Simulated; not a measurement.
# Timings for C4H2Cl2Hf: r²SCAN and PBE0

C4H2Cl2Hf (SMILES C#[C][Hf]([Cl])([Cl])[C]#C) has 9 atoms, and is taken here as neutral and with spin multiplicity 3, which need not be its ground state. A run at the PBE0/def2-SVPD level (185 basis functions) finished in 98 s, on 2 threads of an Arm Neoverse V2. Every run below took under five minutes.

Neighbour distances: Hf–Cl 2.34 Å, Hf–C 2.16 Å, C–C 1.23 Å, C–H 1.08 Å. Single point, computed with an electronic-structure code. Settings: def2-SVPD (185 functions); unrestricted; core potential. PBE0 took 98 s on 2 threads of an Arm Neoverse V2. Result: energy −1121.04599 hartree.

Another geometry was used too. Neighbour distances: Hf–Cl 2.29 Å, Hf–C 2.22 Å, C–C 1.20 Å, C–H 1.06 Å. Single point, run with an electronic-structure code. Settings: def2-SVP (134 functions); unrestricted; no search from other starts; core potential. r²SCAN-D4 took 9.6 s on 2 threads of an Arm Neoverse V2. Result: energy −1121.41716 hartree.

The PBE0/def2-SVPD run was launched with `dft run input.yaml --threads 2 --pin off --max-ram 6090MiB --events-out events.jsonl --progress --plain --runs-dir runs`.

Times are wall-clock times, each measured once on a shared host, where other jobs can slow it. The program was a development build of December 2026, and later builds may differ in speed. Unless noted, its times include a search for a lower state from other starts. Results belong to these settings; their convergence is not shown here.
